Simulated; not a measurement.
C2H6GeS at 11 levels of theory: results, times and hardware

C2H6GeS (SMILES C=C[S][GeH3]) has 10 atoms, and is taken here as neutral and with spin multiplicity 1. A run at the CCSD(T)/def2-TZVPP level (236 basis functions) needed 32 s, on 4 threads of an Intel Xeon 6975P-C (Granite Rapids). Every run below took under a minute.

Neighbour distances include: Ge–S 2.22 Å, C–S 1.76 Å, C–C 1.33 Å, Ge–H 1.53 to 1.54 Å. Single points, computed with an electronic-structure code. Each one ran with 4 threads of an Intel Xeon 6975P-C (Granite Rapids).

Method     Basis                       Energy (hartree)  Correlation energy (hartree)  HOMO–LUMO gap (eV)  Dipole (D)  Wall time  Notes
LDA        def2-TZVPP (236 functions)  −2549.75101       –                             4.16                –           0.75 s
BLYP-D4    def2-TZVPP (236 functions)  −2555.06979       –                             4.23                –           1.1 s
B97M-V     def2-TZVPP (236 functions)  −2554.56084       –                             4.79                –           3.9 s
r²SCAN-D4  def2-TZVPP (236 functions)  −2554.95968       –                             4.68                1.22        2.2 s      also forces
BHLYP-D4   def2-TZVPP (236 functions)  −2554.97928       –                             8.29                –           1.9 s
HSE06-D4   def2-TZVPP (236 functions)  −2554.53732       –                             5.53                –           2.0 s
PBE0-D4    def2-TZVPP (236 functions)  −2554.54965       –                             6.30                –           1.6 s
B2PLYP     def2-TZVPP (236 functions)  −2554.47123       –                             –                   –           3.0 s      16 frozen orbitals
MP2        def2-QZVPP (453 functions)  −2553.27643       −1.06361                      –                   –           13 s       16 frozen orbitals
RPA@PBE    def2-TZVPP (236 functions)  −2553.36257       −1.26991                      –                   –           2.7 s      16 frozen orbitals
CCSD(T)    def2-TZVPP (236 functions)  −2552.99702       −0.84118                      –                   –           32 s       16 frozen orbitals

With matching settings and hardware, B2PLYP/def2-TZVPP took about 2.7 times as long as BLYP-D4/def2-TZVPP, RPA@PBE/def2-TZVPP about 2.4 times and CCSD(T)/def2-TZVPP about 29 times. No ratio to BLYP-D4/def2-TZVPP is drawn for r²SCAN-D4/def2-TZVPP or MP2/def2-QZVPP, since the runs differ in settings.

The CCSD(T)/def2-TZVPP run was launched with:
    dft run in.yaml --threads 4 --pin off --events-out ev --progress --plain --max-ram 10444MiB

Times are wall-clock times, each measured once on a shared host, where other jobs can slow it. The times of the program are those of a development build of December 2026. Unless noted, its times include a search for a lower state from other starts. The results hold for the settings shown, and need not be converged.
